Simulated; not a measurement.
# TiAlH2O3Cl3: results and run times by method

TiAlH2O3Cl3 has 10 atoms, and is taken here as neutral and with spin multiplicity 1. A run at the CCSD(T)/def2-QZVPP level (576 basis functions) needed 2.5 min, on one NVIDIA H100 GPU and 4 threads of an AMD EPYC 7R13 (Zen 3). Every run below took under five minutes.

Neighbour distances include: Ti–Cl 2.17 to 2.30 Å, Ti–Al 2.90 Å, Ti–O 1.68 Å, Al–Cl 2.49 Å. Single points, computed with an electronic-structure code. Each one ran with one NVIDIA H100 GPU and 4 threads of an AMD EPYC 7R13 (Zen 3).

| Method | Basis | Energy (hartree) | Dipole (D) | Wall time | Notes |
| --- | --- | --- | --- | --- | --- |
| LDA | def2-TZVPP | −2690.87988 | 1.36 | 2.3 s | also forces |
| PBE-D4 | def2-TZVPP | −2698.86499 | 1.32 | 2.0 s | also forces |
| B97M-V | def2-TZVPP | −2699.30292 | 1.32 | 3.8 s | also forces |
| r²SCAN-D4 | def2-TZVPP | −2699.76448 | 1.33 | 2.9 s | also forces |
| B3LYP-D4 | def2-TZVPP | −2700.09406 | 1.33 | 2.3 s | also forces |
| PBE0-D4 | def2-TZVPP | −2698.98972 | 1.33 | 2.6 s | also forces |
| ωB97M-V | def2-TZVPP | −2699.78965 | 1.33 | 4.6 s | also forces |
| B2PLYP | def2-TZVPP | −2699.19778 | – | 2.8 s |  |
| MP2 | def2-TZVPP | −2696.97793 | – | 2.4 s |  |
| CCSD(T) | def2-TZVPP | −2697.09443 | – | 9.5 s |  |
| CCSD(T) | def2-QZVPP (576 functions) | −2697.32507 | – | 2.5 min |  |

No ratio to PBE-D4/def2-TZVPP is drawn for the higher levels, because of different settings or a GPU on a shared host.

Each time is the wall time of a single run on a shared host, where other jobs can slow it. Other jobs may have used the GPU too. The program was a development build of December 2026, and later builds may differ in speed. Unless noted, its times include a search for a lower state from other starts. Results belong to these settings; their convergence is not shown here.
